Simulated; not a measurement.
# CH3BClMg: results and run times by method

CH3BClMg has 7 atoms, and is taken here with a charge of −1 and with spin multiplicity 1. A run at the r²SCAN-D4/def2-SVPD level (112 basis functions) took 2.1 s, on 2 threads of an Arm Neoverse V1. Every run below took under ten seconds.

Neighbour distances include: Mg–Cl 2.68 Å, B–Cl 1.74 Å, Mg–C 2.38 Å, Mg–B 2.31 Å. Single points, run with an electronic-structure code. Each one ran with 2 threads of an Arm Neoverse V1.

| Method | Basis | Energy (hartree) | Wall time | Notes |
| --- | --- | --- | --- | --- |
| r²SCAN-D4 | def2-SVPD (112 functions) | −724.67520 | 2.1 s | no search from other starts |
| HF | STO-3G (31 functions) | −714.98890 | 0.12 s |  |

No cost ratio is given, since the runs differ in settings.

The r²SCAN-D4/def2-SVPD run was launched with `dft run input.yaml --threads 2 --pin off --max-ram 4350MiB --events-out events.jsonl --progress --plain --runs-dir runs`.

Times are wall-clock times, each measured once on a host shared with other jobs, which makes it rough. The program was a development build of December 2026, and later builds may differ in speed. Unless noted, its times include a search for a lower state from other starts. The results hold for the settings shown, and need not be converged.
